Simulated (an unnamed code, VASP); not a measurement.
# Timings for RbZr2P3: PBEsol and r²SCAN

The system is a crystal of composition RbZr2P3. A relaxation of cell and atoms at the r²SCAN+rVV10 level (6 atoms, 6×6×6 k mesh) took 2.2 min in the unnamed code, on 2 threads of an AMD EPYC 7R13 (Zen 3).

Starting cell: 6 atoms, space group Cmmm, edges of 7.831, 7.831 and 4.463 Å, angles of 90°, 90° and 142.3°, 27.93 Å³ per atom. Relaxation of cell and atoms, run with the unnamed code. Settings: plane waves to 500 eV with PAW; a 6×6×6 k mesh; no spin polarisation. r²SCAN+rVV10 took 2.2 min on 2 threads of an AMD EPYC 7R13 (Zen 3). Result: relaxed volume 29.93 Å³/atom, no gap.

The cell is the same as at the start above. Single point with forces, stress and fields on a grid, run with VASP 6.6.1. Settings: plane waves to 500 eV with PAW (P, Rb_sv, Zr_sv); a 4×4×4 k mesh; no spin polarisation; PBEsol with 1 MPI rank on an AMD EPYC (Zen 5). Result: no gap, pressure 0.1 GPa, largest force 0.008 eV/Å.

The r²SCAN+rVV10 run was launched with `dft run input.yaml --threads 2 --pin off --max-ram 20275MiB --backend cpu --events-out ev --progress --plain --runs-dir out`.

Each time is the wall time of a single run on a shared host, where other jobs can slow it. The times of the unnamed code are those of a development build of December 2026. The results hold for the settings shown, and need not be converged.
